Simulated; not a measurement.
# Timings for Al4Sb4H16: PBE, PBE0 and more

Al4Sb4H16 has 24 atoms, and is taken here with a charge of +1 and with spin multiplicity 2. A run at the PBE0-D4/def2-SVP level (256 basis functions) finished in 59 s, on 4 threads of an Arm Neoverse V1.

Neighbour distances: Al–Sb 2.73 Å, Sb–H 1.72 Å, Al–H 1.60 Å. Single points, run with an electronic-structure code. Settings: def2-SVP (256 functions); unrestricted; no search from other starts; core potential. Each run used 4 threads of an Arm Neoverse V1.

| Method | Energy (hartree) | Wall time | Notes |
| --- | --- | --- | --- |
| PBE-D4 | −1939.14485 | 35 s | started from an earlier run |
| revPBE-D4 | −1939.75028 | 96 s | started from an earlier run |
| PBE0-D4 | −1939.29531 | 59 s |  |

No ratio to PBE-D4 is drawn for PBE0-D4, since the runs differ in settings.

The PBE0-D4 run was launched with `dft run in.yaml --threads 4 --pin off --events-out ev --progress --plain --max-ram 6963MiB`.

Each time is the wall time of a single run on a host shared with other jobs, which makes it rough. The times of the program are those of a development build of December 2026. The results hold for the settings shown, and need not be converged.
